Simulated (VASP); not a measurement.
# The cost of calculations on YPd2Pb

The system is a crystal of composition YPd2Pb. A run at the r²SCAN level (4 atoms, 7×7×7 k mesh) finished in 3.0 min in VASP, with 1 MPI rank on an Intel Xeon Platinum 8375C (Ice Lake). Every run below took under five minutes.

Cell: 4 atoms, space group Fm-3m, edges of 4.834 Å, angles of 60°, 19.97 Å³ per atom. Single point, computed with VASP 6.6.1. Settings: plane waves to 550 eV with PAW (Pb_d, Pd, Y_sv); a 7×7×7 k mesh; no spin polarisation. r²SCAN took 3.0 min with 1 MPI rank on an Intel Xeon Platinum 8375C (Ice Lake). Result: no gap, pressure 0.5 GPa.

The time of r²SCAN includes a first step with PBE, which took 47 s.

Another cell: 4 atoms, space group Fm-3m, edges of 4.798 Å, angles of 60°, 19.53 Å³ per atom. Single point, computed with VASP 6.6.1. Settings: plane waves to 500 eV with PAW (Pb_d, Pd, Y_sv); a 9×9×9 k mesh; no spin polarisation. PBE took 67 s with 1 MPI rank on an AMD EPYC 7R13 (Zen 3). Result: no gap, pressure 5.4 GPa.

A busy host probably lengthened the run of PBE.

Each step of the r²SCAN run was launched with `mpirun -np 1 vasp_std > vasp.out`.

Each time is the wall time of a single run on a shared host, where other jobs can slow it. The results hold for the settings shown, and need not be converged.
